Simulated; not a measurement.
# GeS2: results and run times by method

The system is a crystal of composition GeS2. A run at the r²SCAN level (6 atoms, 8×8×8 k mesh) needed 17 s, on 2 threads of an Arm Neoverse V2. Every run below took under a minute.

Cell: 6 atoms, space group I4_1/amd, edges of 6.110 Å, angles of 131.1°, 131.1° and 71.6°, 21.11 Å³ per atom. Single points with forces, stress and bands on a path, computed with an electronic-structure code. Settings: an 8×8×8 k mesh; no spin polarisation. Each run used 2 threads of an Arm Neoverse V2.

| Method | Basis | Gap (eV) | Pressure (GPa) | Largest force (eV/Å) | Wall time |
| --- | --- | --- | --- | --- | --- |
| PBE | PAW, 420 eV | 0.61 | 2.4 | 0.222 | 6.7 s |
| r²SCAN | PAW, 500 eV | 0.81 | 0.0 | 0.000 | 17 s |

No ratio is drawn from the two times, since the runs differ in settings.

The r²SCAN run was launched with `dft run input.yaml --threads 2 --pin off --max-ram 3686MiB --backend cpu --events-out ev --progress --plain --runs-dir out`.

Times are wall-clock times, each measured once on a host shared with other jobs, which makes it rough. The program was a development build of December 2026, and later builds may differ in speed. Gaps are read on the k mesh, which can miss the band edges. The results hold for the settings shown, and need not be converged.
